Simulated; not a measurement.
# The cost of calculations on BSiPH3

BSiPH3 (SMILES BP=[SiH]) has 6 atoms, and is taken here as neutral and with spin multiplicity 2. A run at the r²SCAN-D4/def2-SVP level (65 basis functions) took 5.1 s, on 1 thread of an Intel Xeon at 2.5 GHz (Skylake/Cascade Lake).

Neighbour distances: Si–P 2.13 Å, B–P 1.83 Å, Si–H 1.49 Å, B–H 1.17 Å. Single points, computed with an electronic-structure code. Settings: unrestricted. Each run used 1 thread of an Intel Xeon at 2.5 GHz (Skylake/Cascade Lake).
- r²SCAN-D4 (def2-SVP, 65 functions; no search from other starts): 5.1 s; energy −657.11000 hartree
- HF (STO-3G, 26 functions): 1.6 s; energy −648.51759 hartree

No cost ratio is given, since the runs differ in settings. ⟨S²⟩ of the unrestricted determinant reaches 1.41, against 0.75 for a pure spin state.

The r²SCAN-D4/def2-SVP run was launched with `dft run input.yaml --threads 1 --pin off --max-ram 2610MiB --events-out events.jsonl --progress --plain --runs-dir runs`.

Each time is the wall time of a single run on a host shared with other jobs, which makes it rough. The program was a development build of December 2026, and later builds may differ in speed. Unless noted, its times include a search for a lower state from other starts. Results belong to these settings; their convergence is not shown here.
